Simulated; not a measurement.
Timings for C3H8B2OSi: r²SCAN, CCSD(T) and more

C3H8B2OSi (SMILES BOB([SiH3])C#CC) has 15 atoms, and is taken here as neutral and with spin multiplicity 1. A run at the CCSD(T)/def2-SVP level (142 basis functions) needed 25 s, on 4 threads of an Arm Neoverse V1. Every run below took under a minute.

Neighbour distances include: B–Si 2.04 Å, B–O 1.34 to 1.35 Å, C–C 1.23 to 1.45 Å, B–C 1.52 Å. Single points, run with an electronic-structure code. Hardware for each run: 4 threads of an Arm Neoverse V1.

Method   Basis                       Energy (hartree)  Correlation energy (hartree)  Wall time  Notes
MP2      def2-TZVPP (340 functions)  −532.57255        −1.02147                      8.7 s      11 frozen orbitals
CCSD(T)  def2-SVP (142 functions)    −532.11077        −0.93383                      25 s       11 frozen orbitals

No cost ratio is given, since the runs differ in settings.

Another geometry was used too. Neighbour distances include: B–Si 1.99 Å, B–O 1.29 to 1.31 Å, C–C 1.21 to 1.45 Å, B–C 1.52 Å. Single point, run with an electronic-structure code. Settings: def2-SVP (142 functions); no search from other starts. r²SCAN-D4 took 2.0 s on 4 threads of an Arm Neoverse V1. Result: energy −533.10418 hartree.

The CCSD(T)/def2-SVP run was launched with:
    dft run input.yaml --threads 4 --pin off --max-ram 7830MiB --events-out events.jsonl --progress --plain --runs-dir runs

Times are wall-clock times, each measured once on a host shared with other jobs, which makes it rough. The program was a development build of December 2026, and later builds may differ in speed. Unless noted, its times include a search for a lower state from other starts. Results belong to these settings; their convergence is not shown here.
